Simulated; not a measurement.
# GeSiPH at 13 levels of theory: results, times and hardware

GeSiPH has 4 atoms, and is taken here as neutral and with spin multiplicity 1. A run at the CCSDT(Q)/cc-pVDZ level (68 basis functions) took 68 s, on 1 thread of an Arm Neoverse V2.

Neighbour distances: Ge–P 2.21 Å, Ge–Si 2.56 Å, Si–P 2.17 Å, Si–H 1.51 Å. Single points, run with an electronic-structure code. Settings: cc-pVDZ (68 functions). Each one ran with 1 thread of an Arm Neoverse V2.

| Method | Energy (hartree) | Correlation energy (hartree) | Wall time | Notes |
| --- | --- | --- | --- | --- |
| LDA | −2702.77893 | – | 7.5 s | unrestricted |
| PBE | −2707.74230 | – | 15 s | unrestricted |
| r²SCAN | −2708.29336 | – | 34 s | unrestricted |
| HF | −2705.52574 | – | 12 s | unrestricted |
| B3LYP | −2708.43271 | – | 21 s | unrestricted |
| PBE0 | −2707.84457 | – | 23 s | unrestricted |
| ωB97M-V | −2708.19541 | – | 1.7 min | unrestricted |
| B2PLYP | −2707.67481 | – | 23 s | 24 frozen orbitals; unrestricted |
| MP2 | −2705.79672 | −0.30252 | 2.8 s | 19 frozen orbitals |
| RPA@PBE | −2705.96359 | −0.48183 | 23 s | 24 frozen orbitals; unrestricted |
| SC-NEVPT2(8,8) | −2705.78418 | – | 25 s | frozen core |
| CCSD(T) | −2705.83137 | −0.33716 | 6.5 s | 24 frozen orbitals |
| CCSDT(Q) | −2705.83543 | −0.34122 | 68 s | 24 frozen orbitals |

With matching settings and hardware, SC-NEVPT2(8,8) took about 8.9 times as long as MP2, CCSD(T) about 2.4 times and CCSDT(Q) about 25 times. No ratio to MP2 is drawn for RPA@PBE, since the runs differ in settings. ⟨S²⟩ of the unrestricted determinant reaches 1.12, against 0.00 for a pure spin state. CCSDT(Q) lies 4.06 millihartree below CCSD(T).

The CCSDT(Q) run was launched with `dft run in.yaml --threads 1 --pin off --events-out ev --progress --plain --max-ram 2393MiB`.

Each time is the wall time of a single run on a shared host, where other jobs can slow it. The times of the program are those of a development build of December 2026. Unless noted, its times include a search for a lower state from other starts. The results hold for the settings shown, and need not be converged.
